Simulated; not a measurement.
# NHSOF at 2 levels of theory: results, times and hardware

NHSOF (SMILES N=S([O-])F) has 5 atoms, and is taken here with a charge of −1 and with spin multiplicity 3, which need not be its ground state. A run at the PBE0/def2-TZVPD level (172 basis functions) took 73 s, on 1 thread of an AMD EPYC (Zen 3). Every run below took under five minutes.

Neighbour distances: S–F 1.88 Å, S–O 1.52 Å, N–S 1.57 Å, N–H 1.03 Å. Single point, run with an electronic-structure code. Settings: def2-TZVPD (172 functions); unrestricted. PBE0 took 73 s on 1 thread of an AMD EPYC (Zen 3). Result: energy −628.23761 hartree.

Another geometry was used too. Neighbour distances: S–F 1.92 Å, S–O 1.48 Å, N–S 1.55 Å, N–H 1.01 Å. Single point, run with an electronic-structure code. Settings: def2-SVPD (101 functions); unrestricted; no search from other starts. r²SCAN-D4 took 8.1 s on 1 thread of an AMD EPYC (Zen 3). Result: energy −628.06445 hartree.

The PBE0/def2-TZVPD run was launched with `dft run input.yaml --threads 1 --pin off --max-ram 2610MiB --events-out events.jsonl --progress --plain --runs-dir runs`.

Each time is the wall time of a single run on a shared host, where other jobs can slow it. The times of the program are those of a development build of December 2026. Unless noted, its times include a search for a lower state from other starts. Results belong to these settings; their convergence is not shown here.
